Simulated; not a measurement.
# How long does HSE06 take for HfZn15O16?

The system is a supercell of composition HfZn15O16 with a charge of +1 per cell. A run at the HSE06 level (32 atoms, 1×1×1 shifted k mesh) finished in 3.7 min, on 8 threads of an Intel Xeon at 2.5 GHz (Skylake/Cascade Lake), building on an earlier run. Every run below took under five minutes.

Cell: 32 atoms, edges of 6.560, 6.560 and 10.588 Å, angles of 90°, 90° and 120°, 12.33 Å³ per atom. Single points with forces, run with an electronic-structure code. Settings: a 1×1×1 shifted k mesh; spin-polarised; total moment held. Each run used 8 threads of an Intel Xeon at 2.5 GHz (Skylake/Cascade Lake).
- PBE (plane waves to 550 eV with PAW (an earlier set)): 21 s; gap 0.12 eV, largest force 0.023 eV/Å, net moment 1.00 μB
- r²SCAN (plane waves to 500 eV with PAW (an earlier set)): 31 s; gap 0.13 eV, largest force 0.162 eV/Å, net moment 1.00 μB
- HSE06 (plane waves to 420 eV with PAW (an earlier set); started from an earlier run; also populations, field gradients and analysis of states): 3.7 min; gap 0.61 eV, largest force 0.247 eV/Å, net moment 1.00 μB

No ratio to PBE is drawn for r²SCAN or HSE06, since the runs differ in settings. At one k point in this cell, the results of HSE06 may be off.

The HSE06 run was launched with `dft run input.yaml --threads 8 --pin off --max-ram 19783MiB --backend cpu --events-out ev --progress --plain --runs-dir out`.

Times are wall-clock times, each measured once on a host shared with other jobs, which makes it rough. The times of the program are those of a development build of December 2026. With spin, its times can include a search for a lower state. Gaps lie between the cell's highest filled and lowest empty level on the k mesh. The 1×1×1 mesh is coarse, and a denser one would cost more. The results hold for the settings shown, and need not be converged.
